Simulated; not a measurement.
# CHClSi: results and run times by method

CHClSi has 4 atoms, and is taken here with a charge of +1 and with spin multiplicity 2. A run at the CCSDT(Q)/cc-pVDZ level (55 basis functions) needed 2.4 min, on 1 thread of an Arm Neoverse N1. Every run below took under five minutes.

Neighbour distances: Si–Cl 2.53 Å, C–Cl 1.81 Å, Si–C 1.71 Å, C–H 1.08 Å. Single points, computed with an electronic-structure code. Settings: cc-pVDZ (55 functions). Each run used 1 thread of an Arm Neoverse N1.

| Method | Energy (hartree) | Correlation energy (hartree) | Wall time | Notes |
| --- | --- | --- | --- | --- |
| PBE | −787.61557 | – | 7.5 s | unrestricted |
| r²SCAN | −787.91409 | – | 15 s | unrestricted; also forces |
| HF | −786.51537 | – | 2.1 s | unrestricted |
| B3LYP | −788.03193 | – | 7.5 s | unrestricted |
| r²SCAN0 | −787.90052 | – | 19 s | unrestricted |
| ωB97X-V | −787.86406 | – | 26 s | unrestricted |
| B2PLYP | −787.68815 | – | 15 s | 11 frozen orbitals; unrestricted |
| RPA@PBE | −787.03038 | −0.54618 | 11 s | 11 frozen orbitals; unrestricted |
| SC-NEVPT2(9,9) | −786.83113 | – | 28 s | frozen core; restricted open-shell |
| CCSD(T) | −786.87611 | −0.36075 | 20 s | 11 frozen orbitals; unrestricted; also forces |
| CCSDT(Q) | −786.87874 | −0.36337 | 2.4 min | 11 frozen orbitals; unrestricted |

No ratio to PBE is drawn for the higher levels, because of different settings or searches for a lower state. CCSDT(Q) lies 2.63 millihartree below CCSD(T).

The CCSDT(Q) run was launched with `dft run in.yaml --threads 1 --pin off --events-out ev --progress --plain --max-ram 2393MiB`.

Each time is the wall time of a single run on a shared host, where other jobs can slow it. The program was a development build of December 2026, and later builds may differ in speed. Unless noted, its times include a search for a lower state from other starts. The results hold for the settings shown, and need not be converged.
